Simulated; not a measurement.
# What PBEsol and r²SCAN cost for Hf3Al5

The system is a crystal of composition Hf3Al5. A relaxation of cell and atoms at the r²SCAN level (8 atoms, 10×10×4 k mesh) took 65 s, on 2 threads of a virtual AMD Turin (Zen 5). Every run below took under five minutes.

Starting cell: 8 atoms, space group P4/mmm, edges of 4.007, 4.007 and 8.557 Å, angles of 90°, 17.18 Å³ per atom. Relaxation of cell and atoms, computed with an electronic-structure code. Settings: plane waves to 500 eV with PAW; a 10×10×4 k mesh; no spin polarisation. r²SCAN took 65 s on 2 threads of a virtual AMD Turin (Zen 5). Result: relaxed volume 17.80 Å³/atom, no gap.

Starting cell: 8 atoms, space group P4/mmm, edges of 3.992, 3.992 and 8.529 Å, angles of 90°, 16.99 Å³ per atom. Relaxation of cell and atoms, computed with an electronic-structure code. Settings: plane waves to 420 eV with PAW; a 10×10×4 k mesh; no spin polarisation. PBEsol took 86 s on 2 threads of an Intel Xeon Platinum 8259CL (Cascade Lake). Result: relaxed volume 17.59 Å³/atom, no gap.

The r²SCAN run was launched with `dft run input.yaml --threads 2 --pin off --max-ram 5120MiB --backend cpu --events-out ev --progress --plain --runs-dir out`.

Each time is the wall time of a single run on a host shared with other jobs, which makes it rough. The program was a development build of December 2026, and later builds may differ in speed. Results belong to these settings; their convergence is not shown here.
